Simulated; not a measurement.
# The cost of calculations on CH4Si2

CH4Si2 has 7 atoms, and is taken here as neutral and with spin multiplicity 1. A run at the CCSD(T)/def2-TZVPP level (171 basis functions) finished in 14 s, on 2 threads of an Arm Neoverse V2. Every run below took under a minute.

Neighbour distances: Si–C 1.89 Å, Si–H 1.53 Å, C–H 1.09 to 1.11 Å. Single points, run with an electronic-structure code. Settings: def2-TZVPP (171 functions). Each one ran with 2 threads of an Arm Neoverse V2.

| Method | Energy (hartree) | Correlation energy (hartree) | HOMO–LUMO gap (eV) | Wall time | Notes |
| --- | --- | --- | --- | --- | --- |
| PBE-D4 | −619.05516 | – | – | 1.4 s |  |
| r²SCAN-D4 | −619.31769 | – | – | 2.8 s |  |
| B3LYP-D4 | −619.46118 | – | – | 1.9 s |  |
| PBE0-D4 | −619.11118 | – | 3.28 | 1.8 s |  |
| ωB97M-V | −619.34172 | – | – | 6.5 s |  |
| CCSD(T) | −618.42002 | −0.44840 | – | 14 s | 11 frozen orbitals |

At the same numerical settings on the same kind of machine, r²SCAN-D4 took about 2.0 times as long as PBE-D4, ωB97M-V about 4.7 times and CCSD(T) about 10 times.

The CCSD(T) run was launched with `dft run in.yaml --threads 2 --pin off --events-out ev --progress --plain --max-ram 4352MiB`.

Each time is the wall time of a single run on a host shared with other jobs, which makes it rough. The program was a development build of December 2026, and later builds may differ in speed. Unless noted, its times include a search for a lower state from other starts. Results belong to these settings; their convergence is not shown here.
